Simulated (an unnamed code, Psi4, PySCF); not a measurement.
# What PBE and CCSD(T) cost for CH2BrF

CH2BrF (SMILES FCBr) has 5 atoms, and is taken here as neutral and with spin multiplicity 1. A run at the CCSD(T)/def2-TZVP level (122 basis functions) took 2.4 min in PySCF, on 1 thread of an Intel Xeon at 2.7 GHz.

Neighbour distances: C–Br 1.93 Å, C–F 1.35 Å, C–H 1.09 Å. Single points, computed with PySCF 2.14.0.

| Method | Basis | Energy (hartree) | Correlation energy (hartree) | HOMO–LUMO gap (eV) | Dipole (D) | Wall time | Hardware | Notes |
| --- | --- | --- | --- | --- | --- | --- | --- | --- |
| PBE | cc-pVDZ (65 functions) | −2712.73514 | – | 5.81 | 1.65 | 21 s | 1 thread, Arm Neoverse V1 |  |
| SVWN5 | cc-pVDZ (65 functions) | −2708.71583 | – | 5.72 | 1.69 | 11 s | 1 thread, Arm Neoverse V1 |  |
| TPSS | cc-pVDZ (65 functions) | −2713.19635 | – | 6.09 | 1.74 | 27 s | 1 thread, Arm Neoverse V1 |  |
| r²SCAN | cc-pVDZ (65 functions) | −2713.18968 | – | 6.39 | 1.79 | 27 s | 1 thread, Arm Neoverse V1 |  |
| HF | cc-pVDZ (65 functions) | −2710.84725 | – | 15.16 | 2.08 | 5.1 s | 1 thread, Intel Xeon at 2.7 GHz | also forces |
| B3LYP | cc-pVDZ (65 functions) | −2713.29745 | – | 7.66 | 1.73 | 19 s | 1 thread, Arm Neoverse V1 |  |
| CAM-B3LYP | cc-pVDZ (65 functions) | −2713.34656 | – | 10.73 | 1.77 | 24 s | 1 thread, Arm Neoverse V1 |  |
| PBE0 | cc-pVDZ (65 functions) | −2712.83100 | – | 8.22 | 1.78 | 19 s | 1 thread, Arm Neoverse V1 |  |
| B2PLYP | cc-pVDZ (65 functions) | −2712.72210 | – | – | – | 21 s | 1 thread, Arm Neoverse V1 | 11 frozen orbitals |
| MP2 | pcseg-1 (65 functions) | −2710.94372 | −0.44576 | – | – | 17 s | 1 thread, Intel Xeon at 2.7 GHz | 11 frozen orbitals; also forces |
| G₀W₀@PW91 | STO-3G (31 functions) | – | – | 16.55 | – | 6.9 s | 1 thread, Arm Neoverse V2 | density fitting with def2-universal-jkfit |
| CCSD(T) | cc-pVDZ (65 functions) | −2711.33757 | −0.49032 | – | – | 11 s | 1 thread, Arm Neoverse V1 | 11 frozen orbitals |
| CCSD(T) | def2-TZVP (122 functions) | −2711.66567 | −0.73143 | – | – | 2.4 min | 1 thread, Intel Xeon at 2.7 GHz | 11 frozen orbitals |

At the same numerical settings on the same kind of machine, PBE0/cc-pVDZ took about 0.87 times as long as PBE/cc-pVDZ, B2PLYP/cc-pVDZ about as long and CCSD(T)/cc-pVDZ about 0.51 times. A ratio under one can come from fewer iterations or a quieter host. No ratio to PBE/cc-pVDZ is drawn for MP2/pcseg-1, G₀W₀@PW91/STO-3G or CCSD(T)/def2-TZVP, since the runs differ in hardware and settings. The GW gap is that between quasiparticle levels.

The geometry is the same as above. Single points, computed with the unnamed code. Settings: cc-pVDZ (65 functions). Each one ran with 1 thread of an Arm Neoverse V2.

| Method | Energy (hartree) | Correlation energy (hartree) | HOMO–LUMO gap (eV) | Notes |
| --- | --- | --- | --- | --- |
| PBE | −2712.73514 | – | 5.81 |  |
| r²SCAN | −2713.18968 | – | 6.39 |  |
| HF | −2710.84725 | – | 15.16 |  |
| B3LYP | −2713.29745 | – | 7.66 |  |
| PBE-QIDH | −2712.41683 | – | – | 11 frozen orbitals |
| MP2 | −2711.30335 | −0.45610 | – | 11 frozen orbitals |
| RPA@PBE | −2711.52481 | −0.70601 | – | 11 frozen orbitals |
| CCSD(T) | −2711.33757 | −0.49032 | – | 11 frozen orbitals |

MP2 gives 93 % of the correlation energy of CCSD(T).

Neighbour distances at the start: C–Br 1.93 Å, C–F 1.35 Å, C–H 1.09 Å. Geometry optimisations, run with the unnamed code. Settings: def2-TZVPP (138 functions). Hardware for each run: 2 threads of an Intel Xeon at 2.5 GHz (Skylake/Cascade Lake).

| Method | Energy (hartree) | Correlation energy (hartree) | Dipole (D) | Notes |
| --- | --- | --- | --- | --- |
| PBE-D4 | −2712.82820 | – | 1.70 |  |
| r²SCAN-D4 | −2713.27770 | – | 1.80 |  |
| B3LYP-D4 | −2713.39326 | – | 1.80 |  |
| B2PLYP | −2712.88530 | – | – | 11 frozen orbitals |
| MP2 | −2711.63296 | −0.69802 | – | 11 frozen orbitals |

No ratio to PBE-D4 is drawn for the higher levels, because of different settings or possibly different numbers of steps.

Neighbour distances: C–Br 1.93 Å, C–F 1.35 Å, C–H 1.09 Å. Single points, computed with Psi4 1.11. Settings: cc-pVDZ (65 functions).

| Method | Energy (hartree) | Correlation energy (hartree) | HOMO–LUMO gap (eV) | Dipole (D) | Notes |
| --- | --- | --- | --- | --- | --- |
| PBE | −2712.73514 | – | 5.81 | 1.65 |  |
| r²SCAN | −2713.18986 | – | 6.39 | 1.79 |  |
| HF | −2710.84725 | – | 15.16 | 2.08 | also forces |
| PBE0 | −2712.83100 | – | 8.22 | 1.78 |  |
| DSD-PBEP86 | −2712.10386 | – | – | – | 11 frozen orbitals; density fitting for correlation |
| MP2 | −2711.30335 | −0.45610 | – | – | 11 frozen orbitals |
| MP3 | −2711.32127 | −0.47402 | – | – | 11 frozen orbitals |
| CCSD(T) | −2711.33757 | −0.49032 | – | – | 11 frozen orbitals |

MP2 gives 93 % of the correlation energy of CCSD(T).

The CCSD(T)/def2-TZVP run was launched with `OMP_NUM_THREADS=1 python input.py`.

Each time is the wall time of a single run on a host shared with other jobs, which makes it rough. The results hold for the settings shown, and need not be converged.
